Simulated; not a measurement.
# What PBE and HSE06 cost for Li14TiNb16O48

The system is a supercell of composition Li14TiNb16O48 with a charge of +2 per cell. A run at the HSE06 level (79 atoms, 1×1×1 k mesh) took 9.8 s, on one NVIDIA H100 GPU and 4 threads of an AMD EPYC 7R13 (Zen 3). Every run below took under ten seconds.

Cell: 79 atoms, edges of 11.101 Å, angles of 55.7°, 11.04 Å³ per atom. Single points with forces, computed with an electronic-structure code. Settings: no spin polarisation. Hardware for each run: one NVIDIA H100 GPU and 4 threads of an AMD EPYC 7R13 (Zen 3).

| Method | Basis | k mesh | Gap (eV) | Largest force (eV/Å) | Wall time |
| --- | --- | --- | --- | --- | --- |
| PBE | PAW (an earlier set), 420 eV | 1×1×1 shifted | 2.95 | 0.143 | 3.0 s |
| r²SCAN | PAW (an earlier set), 500 eV | 1×1×1 | 3.27 | 0.242 | 2.7 s |
| HSE06 | PAW (an earlier set), 420 eV | 1×1×1 | 4.37 | 0.766 | 9.8 s |

No ratio to PBE is drawn for r²SCAN or HSE06, since the runs differ in settings.

Times are wall-clock times, each measured once on a shared host, where other jobs can slow it. Other jobs may have used the GPU too. The program was a development build of December 2026, and later builds may differ in speed. Gaps lie between the cell's highest filled and lowest empty level on the k mesh. The 1×1×1 mesh is coarse, and a denser one would cost more. Results belong to these settings; their convergence is not shown here.
